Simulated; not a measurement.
# C2H4OSi at 6 levels of theory: results, times and hardware

C2H4OSi has 8 atoms, and is taken here as neutral and with spin multiplicity 1. A run at the CCSD(T)/def2-TZVPP level (191 basis functions) took 43 s, on 2 threads of an Arm Neoverse V2.

Neighbour distances include: Si–C 1.71 Å, C–O 1.21 Å, C–C 1.45 Å, Si–H 1.48 Å. Single points, computed with an electronic-structure code. Settings: def2-TZVPP (191 functions). Each one ran with 2 threads of an Arm Neoverse V2.

| Method | Energy (hartree) | Correlation energy (hartree) | HOMO–LUMO gap (eV) | Wall time | Notes |
| --- | --- | --- | --- | --- | --- |
| PBE-D4 | −443.01739 | – | – | 1.6 s |  |
| r²SCAN-D4 | −443.23086 | – | – | 3.5 s |  |
| B3LYP-D4 | −443.37665 | – | – | 2.4 s |  |
| PBE0-D4 | −443.04417 | – | 4.65 | 2.2 s |  |
| ωB97M-V | −443.25855 | – | – | 8.0 s |  |
| CCSD(T) | −442.59018 | −0.72657 | – | 43 s | 8 frozen orbitals |

With matching settings and hardware, r²SCAN-D4 took about 2.3 times as long as PBE-D4, ωB97M-V about 5.2 times and CCSD(T) about 28 times.

The CCSD(T) run was launched with `dft run in.yaml --threads 2 --pin off --events-out ev --progress --plain --max-ram 4352MiB`.

Times are wall-clock times, each measured once on a host shared with other jobs, which makes it rough. The times of the program are those of a development build of December 2026. Unless noted, its times include a search for a lower state from other starts. Results belong to these settings; their convergence is not shown here.
